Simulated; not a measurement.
The cost of calculations on WOCl3F

WOCl3F has 6 atoms, and is taken here with a charge of −1 and with spin multiplicity 2. A run at the PBE0/def2-SVPD level (162 basis functions) needed 9.0 s, on 2 threads of an Arm Neoverse V2. Every run below took under five minutes.

Neighbour distances: W–Cl 2.29 Å, W–F 1.87 Å, W–O 1.67 Å. Single point, computed with an electronic-structure code. Settings: def2-SVPD (162 functions); unrestricted; no search from other starts; core potential. PBE0 took 9.0 s on 2 threads of an Arm Neoverse V2. Result: energy −1621.94046 hartree.

Another geometry was used too. Neighbour distances: W–Cl 2.28 Å, W–F 1.86 Å, W–O 1.67 Å. Single point, run with an electronic-structure code. Settings: x2c-TZVPPall (285 functions); unrestricted. B97M-V took 2.3 min on 4 threads of an Arm Neoverse V2. Result: energy −17702.98284 hartree.

The PBE0/def2-SVPD run was launched with:
    dft run input.yaml --threads 2 --pin off --max-ram 5220MiB --events-out events.jsonl --progress --plain --runs-dir runs

Each time is the wall time of a single run on a host shared with other jobs, which makes it rough. The program was a development build of December 2026, and later builds may differ in speed. Unless noted, its times include a search for a lower state from other starts. Results belong to these settings; their convergence is not shown here.
